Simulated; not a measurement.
# What PBE and CCSD(T) cost for LiInH2

LiInH2 has 4 atoms, and is taken here as neutral and with spin multiplicity 1. A run at the CCSD(T)/def2-TZVPP level (97 basis functions) finished in 2.8 s, on 2 threads of an Arm Neoverse V2. Every run below took under ten seconds.

Neighbour distances: Li–In 2.78 Å, In–H 2.05 Å, Li–H 1.73 Å. Single points, run with an electronic-structure code. Settings: def2-TZVPP (97 functions); core potential. Each run used 2 threads of an Arm Neoverse V2.

| Method | Energy (hartree) | Correlation energy (hartree) | HOMO–LUMO gap (eV) | Wall time | Notes |
| --- | --- | --- | --- | --- | --- |
| PBE-D4 | −198.82704 | – | – | 0.70 s |  |
| r²SCAN-D4 | −198.91341 | – | – | 1.8 s |  |
| B3LYP-D4 | −198.94089 | – | – | 0.95 s |  |
| PBE0-D4 | −198.82890 | – | 3.98 | 0.95 s |  |
| ωB97M-V | −198.77894 | – | – | 3.1 s |  |
| CCSD(T) | −198.17984 | −0.36393 | – | 2.8 s | 4 frozen orbitals |

On like hardware and at like settings, ωB97M-V took about 1.7 times as long as r²SCAN-D4, and CCSD(T) about 1.6 times. No ratio to r²SCAN-D4 is drawn for B3LYP-D4 or PBE0-D4, because of a very short run.

The CCSD(T) run was launched with `dft run in.yaml --threads 2 --pin off --events-out ev --progress --plain --max-ram 4352MiB`.

Times are wall-clock times, each measured once on a shared host, where other jobs can slow it. The times of the program are those of a development build of December 2026. Unless noted, its times include a search for a lower state from other starts. The results hold for the settings shown, and need not be converged.
